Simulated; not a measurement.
# KNbSe2 at 4 levels of theory: results, times and hardware

The system is a crystal of composition KNbSe2. A run at the HSE06 level (8 atoms, 6×6×2 k mesh) needed 7.2 min, on 4 threads of an Intel Xeon at 2.5 GHz (Skylake/Cascade Lake).

Cell: 8 atoms, space group P6_3/mmc, edges of 3.613, 3.613 and 16.233 Å, angles of 90°, 90° and 120°, 22.94 Å³ per atom. Single points with forces and stress, computed with an electronic-structure code. Settings: no spin polarisation.
- PBE (plane waves to 420 eV with PAW; 12×12×2 mesh; also bands on a path and fields on a grid): 20 s on 4 threads of an Intel Xeon at 2.5 GHz (Skylake/Cascade Lake); gap 0.72 eV, pressure 0.9 GPa, largest force 0.028 eV/Å
- r²SCAN (plane waves to 500 eV with PAW; 6×6×2 mesh): 8.6 s on 2 threads of an Arm Neoverse V2; gap 0.92 eV, pressure 0.0 GPa, largest force 0.005 eV/Å
- HSE06 (plane waves to 420 eV with PAW; 6×6×2 mesh; also bands on a path): 7.2 min on 4 threads of an Intel Xeon at 2.5 GHz (Skylake/Cascade Lake); gap 1.21 eV, pressure −1.4 GPa, largest force 0.234 eV/Å
- PBE0 (plane waves to 420 eV with PAW; 6×6×2 mesh; also bands on a path): 7.8 min on 4 threads of an Intel Xeon at 2.5 GHz (Skylake/Cascade Lake); gap 1.82 eV, pressure −1.5 GPa, largest force 0.212 eV/Å

No ratio to PBE is drawn for r²SCAN, HSE06 or PBE0, since the runs differ in hardware or settings.

Starting cell: 8 atoms, space group P6_3/mmc, edges of 3.626, 3.626 and 16.340 Å, angles of 90°, 90° and 120°, 23.26 Å³ per atom. Relaxation of cell and atoms, run with an electronic-structure code. Settings: plane waves to 500 eV with PAW; a 12×12×2 k mesh; no spin polarisation. r²SCAN took 1.7 min on 4 threads of an Intel Xeon at 2.5 GHz (Skylake/Cascade Lake). Result: relaxed volume 22.94 Å³/atom, gap 0.89 eV.

The HSE06 run was launched with `dft run input.yaml --threads 4 --pin off --max-ram 5529MiB --backend cpu --events-out ev --progress --plain --runs-dir out`.

Each time is the wall time of a single run on a host shared with other jobs, which makes it rough. The times of the program are those of a development build of December 2026. Gaps are read on the k mesh, which can miss the band edges. Results belong to these settings; their convergence is not shown here.
